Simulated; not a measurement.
# Timings for SnH4O4: PBE, PBE0 and more

SnH4O4 has 9 atoms, and is taken here as neutral and with spin multiplicity 3, which need not be its ground state. A run at the PBE0-D4/def2-TZVP level (198 basis functions) needed 5.5 s, on 4 threads of an Arm Neoverse V1.

Neighbour distances: Sn–O 1.88 to 2.37 Å, O–O 1.45 Å, Sn–H 1.71 Å, O–H 0.97 to 1.05 Å. Single points, run with an electronic-structure code. Settings: def2-TZVP (198 functions); unrestricted; no search from other starts; core potential. Hardware for each run: 4 threads of an Arm Neoverse V1.

| Method | Energy (hartree) | Wall time | Notes |
| --- | --- | --- | --- |
| PBE-D4 | −517.20555 | 4.8 s | started from an earlier run |
| r²SCAN-D4 | −517.42608 | 9.0 s | started from an earlier run |
| PBE0-D4 | −517.16407 | 5.5 s |  |

No ratio to PBE-D4 is drawn for r²SCAN-D4 or PBE0-D4, because of different settings or a start from an earlier run.

The PBE0-D4 run was launched with `dft run in.yaml --threads 4 --pin off --events-out ev --progress --plain --max-ram 3916MiB`.

Each time is the wall time of a single run on a shared host, where other jobs can slow it. The times of the program are those of a development build of December 2026. The results hold for the settings shown, and need not be converged.
